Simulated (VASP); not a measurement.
# BaGeH: results and run times by method

The system is a crystal of composition BaGeH with a charge of +2 per cell. A run at the r²SCAN level (6 atoms, 9×9×4 k mesh) finished in 21 min in VASP, with 1 MPI rank on an AMD EPYC (Zen 5).

Cell: 6 atoms, space group P6_3/mmc, edges of 4.271, 4.271 and 9.251 Å, angles of 90°, 90° and 120°, 24.35 Å³ per atom. Single points with forces and stress, computed with VASP 6.6.1.
- LDA+SOC (plane waves to 500 eV with PAW (Ba_sv, Ge_d, H); 5×5×2 mesh; noncollinear spin; also populations): 5.6 min with 1 MPI rank on an Intel Xeon 6975P-C (Granite Rapids)
- r²SCAN (plane waves to 550 eV with PAW (Ba_sv, Ge_d, H); 9×9×4 mesh; no spin polarisation): 21 min with 1 MPI rank on an AMD EPYC (Zen 5); no gap

No cost ratio is given, since the runs differ in hardware and settings. The time of r²SCAN includes a first step with PBE, which took 4.5 min.

Each step of the r²SCAN run was launched with `mpirun -np 1 vasp_std > vasp.out`.

Times are wall-clock times, each measured once on a shared host, where other jobs can slow it. Results belong to these settings; their convergence is not shown here.
